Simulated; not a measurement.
# The cost of calculations on C6H5N

C6H5N (SMILES C#CC1(C#N)CC1) has 12 atoms, and is taken here as neutral and with spin multiplicity 1. A run at the CCSD(T)/def2-SVP level (123 basis functions) took 67 s, on 2 threads of an AMD EPYC (Zen 3). Every run below took under five minutes.

Neighbour distances: C–N 1.16 Å, C–C 1.21 to 1.54 Å, C–H 1.07 to 1.09 Å. Single points, run with an electronic-structure code. Each one ran with 2 threads of an AMD EPYC (Zen 3).

| Method | Basis | Energy (hartree) | Correlation energy (hartree) | Wall time | Notes |
| --- | --- | --- | --- | --- | --- |
| MP2 | def2-TZVPP (287 functions) | −285.68741 | −1.12730 | 34 s | 7 frozen orbitals |
| CCSD(T) | def2-SVP (123 functions) | −285.25521 | −1.01288 | 67 s | 7 frozen orbitals |

No ratio is drawn from the two times, since the runs differ in settings.

Another geometry was used too. Neighbour distances: C–N 1.14 Å, C–C 1.20 to 1.52 Å, C–H 1.05 to 1.08 Å. Single point, run with an electronic-structure code. Settings: def2-SVP (123 functions); no search from other starts. r²SCAN-D4 took 6.6 s on 2 threads of an AMD EPYC (Zen 3). Result: energy −285.88592 hartree, HOMO–LUMO gap 6.25 eV.

The CCSD(T)/def2-SVP run was launched with `dft run input.yaml --threads 2 --pin off --max-ram 5220MiB --events-out events.jsonl --progress --plain --runs-dir runs`.

Times are wall-clock times, each measured once on a host shared with other jobs, which makes it rough. The times of the program are those of a development build of December 2026. Unless noted, its times include a search for a lower state from other starts. The results hold for the settings shown, and need not be converged.
